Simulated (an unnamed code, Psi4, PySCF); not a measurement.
The cost of calculations on AlNH6

AlNH6 has 8 atoms, and is taken here as neutral and with spin multiplicity 1. A run at the CCSD(T)/def2-TZVPP level (157 basis functions) took 9.5 s in the unnamed code, on 2 threads of an Arm Neoverse V1.

Neighbour distances: Al–N 2.06 Å, Al–H 1.60 Å, N–H 1.01 Å. Single points, computed with the unnamed code. Each one ran with 2 threads of an Arm Neoverse V1.

Method     Basis                       Energy (hartree)  Correlation energy (hartree)  HOMO–LUMO gap (eV)  Wall time  Notes
BLYP-D4    def2-TZVPP (157 functions)  −300.80895        –                             –                   1.1 s
PBE-D4     def2-TZVPP (157 functions)  −300.61175        –                             –                   1.1 s
B97M-V     def2-TZVPP (157 functions)  −300.77333        –                             –                   4.9 s
r²SCAN-D4  def2-TZVPP (157 functions)  −300.76789        –                             –                   2.4 s
HF         STO-3G (20 functions)       −296.22636        –                             –                   0.10 s
B3LYP-D4   def2-TZVPP (157 functions)  −300.87084        –                             –                   1.4 s
PBE0-D4    def2-TZVPP (157 functions)  −300.64632        –                             7.05                1.4 s
ωB97M-V    def2-TZVPP (157 functions)  −300.77048        –                             –                   4.6 s
B2PLYP     def2-TZVPP (157 functions)  −300.66260        –                             –                   2.3 s      6 frozen orbitals
MP2        def2-QZVPP (307 functions)  −300.27317        −0.35707                      –                   7.5 s      6 frozen orbitals
RPA@PBE    def2-TZVPP (157 functions)  −300.49197        −0.61152                      –                   2.4 s      6 frozen orbitals
CCSD(T)    def2-TZVPP (157 functions)  −300.28490        −0.37920                      –                   9.5 s      6 frozen orbitals

At the same numerical settings on the same kind of machine, B2PLYP/def2-TZVPP took about 2.0 times as long as PBE-D4/def2-TZVPP, RPA@PBE/def2-TZVPP about 2.1 times and CCSD(T)/def2-TZVPP about 8.3 times. No ratio to PBE-D4/def2-TZVPP is drawn for MP2/def2-QZVPP, since the runs differ in settings.

Another geometry was used too. Neighbour distances: Al–N 2.07 Å, Al–H 1.61 Å, N–H 1.02 Å. NMR calculations, run with PySCF 2.14.0 (with in-house routines). Settings: pcSseg-2 (163 functions); density fitting. Each run used 1 thread of an Arm Neoverse N1.

Method  Mean H shielding (ppm)  HOMO–LUMO gap (eV)
PBE     28.21                   4.75
PBE0    28.30                   6.77

Another geometry was used too. Neighbour distances: Al–N 2.05 Å, Al–H 1.57 Å, N–H 1.02 Å. Single points, computed with Psi4 1.11. Each one ran with 1 thread of an AMD EPYC 7R43 (Zen 3).

Method   Basis                            Energy (hartree)  Correlation energy (hartree)  HOMO–LUMO gap (eV)  Dipole (D)  Notes
revTPSS  aug-cc-pCVDZ (117 functions)     −300.72496        –                             5.26                5.07        density fitting
HF       def2-SVP (62 functions)          −299.75168        –                             13.68               5.46        also forces
PBE0     def2-SVP (62 functions)          −300.48785        –                             7.55                5.45        also forces
PBE0-2   aug-cc-pV(T+d)Z (239 functions)  −300.55345        –                             –                   –           no frozen orbitals; density fitting; density fitting for correlation
CCSD     cc-pV(D+d)Z (67 functions)       −300.18616        −0.30971                      –                   –           6 frozen orbitals; density fitting; density fitting for correlation

No ratio to revTPSS/aug-cc-pCVDZ is drawn for PBE0/def2-SVP, PBE0-2/aug-cc-pV(T+d)Z or CCSD/cc-pV(D+d)Z, since the runs differ in settings.

The CCSD(T)/def2-TZVPP run was launched with:
    dft run in.yaml --threads 2 --pin off --events-out ev --progress --plain --max-ram 4352MiB

Each time is the wall time of a single run on a host shared with other jobs, which makes it rough. The unnamed code was a development build of December 2026, and later builds may differ in speed. Unless noted, its times include a search for a lower state from other starts. Results belong to these settings; their convergence is not shown here.
